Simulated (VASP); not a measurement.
# Timings for Cd7SnS8: PBEsol and r²SCAN

The system is a supercell of composition Cd7SnS8 with a charge of +2 per cell. A run at the r²SCAN level (16 atoms, 1×1×1 shifted k mesh) finished in 9.0 min in VASP, with 1 MPI rank on an AMD EPYC 7R13 (Zen 3).

Cell: 16 atoms, edges of 8.247, 7.142 and 6.711 Å, angles of 90°, 24.70 Å³ per atom. Single points with forces and stress, computed with VASP 6.6.1. Settings: plane waves to 520 eV with PAW (Cd, S, Sn_d); a 1×1×1 shifted k mesh; no spin polarisation; symmetry off. Each run used 1 MPI rank on an AMD EPYC 7R13 (Zen 3).
- PBEsol: 2.8 min; largest force 1.203 eV/Å
- r²SCAN (also fields on a grid): 9.0 min; largest force 1.465 eV/Å

No ratio is drawn from the two times, since the runs differ in settings. The forces show that the atoms are well away from equilibrium. The time of r²SCAN includes a first step with PBE, which took 2.2 min.

Each step of the r²SCAN run was launched with `mpirun -np 1 vasp_std > vasp.out`.

Times are wall-clock times, each measured once on a shared host, where other jobs can slow it. The 1×1×1 mesh is coarse, and a denser one would cost more. Results belong to these settings; their convergence is not shown here.
